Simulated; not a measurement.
# C4H5BrF2 at 3 levels of theory: results, times and hardware

C4H5BrF2 (SMILES CC=C(F)C(F)Br) has 12 atoms, and is taken here as neutral and with spin multiplicity 1. A run at the CCSD(T)/def2-SVP level (141 basis functions) needed 45 s, on 4 threads of an Arm Neoverse V1. Every run below took under a minute.

Neighbour distances: C–Br 1.99 Å, C–F 1.34 to 1.35 Å, C–C 1.33 to 1.50 Å, C–H 1.09 to 1.10 Å. Single points, run with an electronic-structure code. Each run used 4 threads of an Arm Neoverse V1.

| Method | Basis | Energy (hartree) | Correlation energy (hartree) | Wall time | Notes |
| --- | --- | --- | --- | --- | --- |
| MP2 | def2-TZVPP (304 functions) | −2927.21557 | −1.42646 | 9.3 s | 15 frozen orbitals |
| CCSD(T) | def2-SVP (141 functions) | −2926.26244 | −1.21270 | 45 s | 15 frozen orbitals |

No ratio is drawn from the two times, since the runs differ in settings.

Another geometry was used too. Neighbour distances: C–Br 1.99 Å, C–F 1.35 Å, C–C 1.33 to 1.49 Å, C–H 1.08 to 1.09 Å. Single point, run with an electronic-structure code. Settings: def2-SVP (141 functions); no search from other starts. r²SCAN-D4 took 2.1 s on 4 threads of an Arm Neoverse V1. Result: energy −2928.47917 hartree.

The CCSD(T)/def2-SVP run was launched with `dft run input.yaml --threads 4 --pin off --max-ram 7830MiB --events-out events.jsonl --progress --plain --runs-dir runs`.

Times are wall-clock times, each measured once on a host shared with other jobs, which makes it rough. The times of the program are those of a development build of December 2026. Unless noted, its times include a search for a lower state from other starts. Results belong to these settings; their convergence is not shown here.
